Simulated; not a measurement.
# Timings for C2H4NSi: PBE, CCSD(T) and more

C2H4NSi has 8 atoms, and is taken here with a charge of +1 and with spin multiplicity 1. A run at the CCSD(T)/def2-TZVPP level (191 basis functions) took 57 s, on 2 threads of an Intel Xeon Platinum 8259CL (Cascade Lake). Every run below took under a minute.

Neighbour distances include: Si–C 1.71 to 1.76 Å, C–N 1.30 Å, C–C 1.41 Å, Si–H 1.47 Å. Single points, computed with an electronic-structure code. Settings: def2-TZVPP (191 functions). Each one ran with 2 threads of an Intel Xeon Platinum 8259CL (Cascade Lake).
- PBE-D4: 3.4 s; energy −422.26897 hartree
- r²SCAN-D4: 6.5 s; energy −422.47313 hartree
- B3LYP-D4: 5.5 s; energy −422.60523 hartree
- PBE0-D4: 5.5 s; energy −422.30055 hartree, HOMO–LUMO gap 5.88 eV
- ωB97M-V: 13 s; energy −422.50209 hartree
- CCSD(T) (8 frozen orbitals): 57 s; energy −421.84395 hartree, correlation energy −0.66340 hartree

At the same numerical settings on the same kind of machine, r²SCAN-D4 took about 1.9 times as long as PBE-D4, ωB97M-V about 3.7 times and CCSD(T) about 17 times.

The CCSD(T) run was launched with `dft run in.yaml --threads 2 --pin off --events-out ev --progress --plain --max-ram 4352MiB`.

Each time is the wall time of a single run on a host shared with other jobs, which makes it rough. The times of the program are those of a development build of December 2026. Unless noted, its times include a search for a lower state from other starts. The results hold for the settings shown, and need not be converged.
